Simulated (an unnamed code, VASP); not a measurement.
# Timings for LuSb: PBE, HSE06 and more

The system is a crystal of composition LuSb. A run at the HSE06 level (2 atoms, 4×4×4 k mesh) finished in 28 min in VASP, with 1 MPI rank on an AMD EPYC 7R13 (Zen 3).

Cell: 2 atoms, space group Pm-3m, edges of 3.731 Å, angles of 90°, 25.97 Å³ per atom. Single points, run with VASP 6.6.1. Settings: no spin polarisation.

| Method | Basis | k mesh | Gap (eV) | Pressure (GPa) | Wall time | Hardware | Notes |
| --- | --- | --- | --- | --- | --- | --- | --- |
| PBE | PAW (Lu, Sb), 600 eV | 6×6×6 | none | 0.7 | 19 s | 1 MPI rank, Intel Xeon | also fields on a grid |
| r²SCAN | PAW (Lu, Sb), 660 eV | 6×6×6 | none | 0.5 | 64 s | 1 MPI rank, Intel Xeon |  |
| HSE06 | PAW (Lu, Sb), 520 eV | 4×4×4 | none | 0.3 | 28 min | 1 MPI rank, AMD EPYC 7R13 (Zen 3) |  |

No ratio to PBE is drawn for r²SCAN or HSE06, since the runs differ in hardware or settings. The times of r²SCAN and HSE06 include a first step with PBE, which took 18 s and 8.2 s.

Starting cell: 2 atoms, space group Pm-3m, edges of 3.741 Å, angles of 90°, 26.18 Å³ per atom. Relaxation of cell and atoms, run with the unnamed code. Settings: plane waves to 500 eV with PAW; a 6×6×6 k mesh; no spin polarisation; r²SCAN. Result: relaxed volume 25.97 Å³/atom, no gap.

Each step of the HSE06 run was launched with `mpirun -np 1 vasp_std > vasp.out`.

Times are wall-clock times, each measured once on a shared host, where other jobs can slow it. The unnamed code was a development build of December 2026. The results hold for the settings shown, and need not be converged.
